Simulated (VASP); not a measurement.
Zn2TeO at 2 levels of theory: results, times and hardware

The system is a crystal of composition Zn2TeO. A run at the r²SCAN level (4 atoms, 8×8×8 k mesh) needed 20 min in VASP, with 1 MPI rank on an Intel Xeon Platinum 8559C (Emerald Rapids).

Cell: 4 atoms, space group R3m, edges of 6.672 Å, angles of 32.9°, 19.45 Å³ per atom. Single points with forces and stress, run with VASP 6.6.1. Settings: plane waves to 520 eV with PAW (O, Te, Zn); an 8×8×8 k mesh; no spin polarisation.

Method  Gap (eV)  Pressure (GPa)  Largest force (eV/Å)  Wall time  Hardware
PBE     none      2.8             0.270                 2.8 min    1 MPI rank, Intel Xeon 6975P-C (Granite Rapids)
r²SCAN  none      0.2             0.081                 20 min     1 MPI rank, Intel Xeon Platinum 8559C (Emerald Rapids)

No cost ratio is given, since the runs differ in hardware and settings. The time of r²SCAN includes a first step with PBE, which took 5.0 min.

Each step of the r²SCAN run was launched with:
    mpirun -np 1 vasp_std > vasp.out

Each time is the wall time of a single run on a host shared with other jobs, which makes it rough. Results belong to these settings; their convergence is not shown here.
